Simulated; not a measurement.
# BaSe2 at 10 levels of theory: results, times and hardware

BaSe2 has 3 atoms, and is taken here as neutral and with spin multiplicity 3, which need not be its ground state. A run at the CCSD(T)/def2-TZVPP level (136 basis functions) needed 17 s, on 4 threads of an Arm Neoverse V2, building on an earlier run. Every run below took under a minute.

Neighbour distances: Ba–Se 3.10 Å, Se–Se 2.26 Å. Single points, computed with an electronic-structure code. Settings: unrestricted; no search from other starts; core potential; started from an earlier run. Each one ran with 4 threads of an Arm Neoverse V2.

| Method | Basis | Energy (hartree) | Correlation energy (hartree) | Wall time | Notes |
| --- | --- | --- | --- | --- | --- |
| PBE-D4 | def2-TZVP (136 functions) | −4827.96614 | – | 2.9 s |  |
| revPBE-D4 | def2-TZVP (136 functions) | −4828.31619 | – | 2.9 s |  |
| r²SCAN-D4 | def2-TZVP (136 functions) | −4828.64964 | – | 9.0 s |  |
| CAM-B3LYP-D4 | def2-TZVP (136 functions) | −4828.86818 | – | 6.0 s |  |
| HSE06-D4 | def2-TZVP (136 functions) | −4828.10071 | – | 7.0 s |  |
| PBE0-D4 | def2-TZVP (136 functions) | −4828.09521 | – | 6.5 s |  |
| PBE-QIDH | def2-TZVP (136 functions) | −4827.38013 | – | 10 s | 18 frozen orbitals |
| MP2 | def2-TZVP (136 functions) | −4825.56137 | −0.67498 | 2.1 s | 18 frozen orbitals |
| RPA@PBE | def2-TZVP (136 functions) | −4825.87532 | −1.03595 | 4.1 s | 18 frozen orbitals |
| CCSD(T) | def2-TZVPP (136 functions) | −4825.60629 | −0.71990 | 17 s | 18 frozen orbitals |

No ratio to PBE-D4/def2-TZVP is drawn for the higher levels, because of different settings or a start from an earlier run.

The CCSD(T)/def2-TZVPP run was launched with `dft run in.yaml --threads 4 --pin off --events-out ev --progress --plain --max-ram 3916MiB`.

Times are wall-clock times, each measured once on a host shared with other jobs, which makes it rough. The times of the program are those of a development build of December 2026. The results hold for the settings shown, and need not be converged.
